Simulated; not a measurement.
Timings for B33N32: PBEsol and HSE06

The system is a supercell of composition B33N32 with a charge of −1 per cell. A run at the HSE06 level (65 atoms, 1×1×1 shifted k mesh) took 49 s, on 7 threads of an Arm Neoverse V2.

Starting cell: 65 atoms, edges of 7.212 Å, angles of 90°, 5.77 Å³ per atom. Relaxation of the atoms, computed with an electronic-structure code. Further output: populations. Settings: plane waves to 420 eV with PAW; a 1×1×1 shifted k mesh; no spin polarisation; symmetry off. PBEsol took 50 s on 7 threads of an Arm Neoverse V2. Result: gap 3.14 eV.

Cell: 65 atoms, edges of 7.212 Å, angles of 90°, 5.77 Å³ per atom. Its atoms' positions may differ from those above. Single point with forces, populations and analysis of states, computed with an electronic-structure code. Settings: plane waves to 420 eV with PAW; a 1×1×1 shifted k mesh; no spin polarisation; symmetry off. HSE06 took 49 s on 7 threads of an Arm Neoverse V2. Result: gap 3.15 eV, largest force 0.440 eV/Å.

The HSE06 run was launched with:
    dft run in.yaml --threads 7 --pin off --max-ram 13300MiB --runs-dir r --events-out ev --progress --plain

Each time is the wall time of a single run on a host shared with other jobs, which makes it rough. The program was a development build of December 2026, and later builds may differ in speed. Gaps lie between the cell's highest filled and lowest empty level on the k mesh. The 1×1×1 mesh is coarse, and a denser one would cost more. The results hold for the settings shown, and need not be converged.
